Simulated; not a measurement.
# CH7AlBeSi at 4 levels of theory: results, times and hardware

CH7AlBeSi (SMILES [BeH][CH2][AlH][SiH3]) has 11 atoms, and is taken here as neutral and with spin multiplicity 1. A run at the CCSD(T)/def2-SVP level (94 basis functions) finished in 3.3 s, on 2 threads of an Arm Neoverse V1.

Neighbour distances include: Al–Si 2.46 Å, Al–C 1.94 Å, Be–C 1.66 Å, Si–H 1.50 Å. Single points, run with an electronic-structure code. Each one ran with 2 threads of an Arm Neoverse V1.
- PBE0 (def2-TZVPD, 208 functions; also forces): 6.6 s; energy −588.67099 hartree, HOMO–LUMO gap 5.59 eV, dipole 1.32 D
- MP2 (def2-TZVPP, 232 functions; 11 frozen orbitals): 3.9 s; energy −587.90589 hartree, correlation energy −0.45840 hartree
- CCSD(T) (def2-SVP, 94 functions; 11 frozen orbitals): 3.3 s; energy −587.61394 hartree, correlation energy −0.41394 hartree

No ratio to PBE0/def2-TZVPD is drawn for MP2/def2-TZVPP or CCSD(T)/def2-SVP, since the runs differ in settings.

Another geometry was used too. Neighbour distances include: Al–Si 2.42 Å, Al–C 1.97 Å, Be–C 1.71 Å, Si–H 1.48 Å. Single point, computed with an electronic-structure code. Settings: def2-SVP (94 functions); no search from other starts. r²SCAN-D4 took 1.7 s on 2 threads of an Arm Neoverse V1. Result: energy −588.64096 hartree.

The CCSD(T)/def2-SVP run was launched with `dft run input.yaml --threads 2 --pin off --max-ram 4350MiB --events-out events.jsonl --progress --plain --runs-dir runs`.

Times are wall-clock times, each measured once on a host shared with other jobs, which makes it rough. The program was a development build of December 2026, and later builds may differ in speed. Unless noted, its times include a search for a lower state from other starts. Results belong to these settings; their convergence is not shown here.
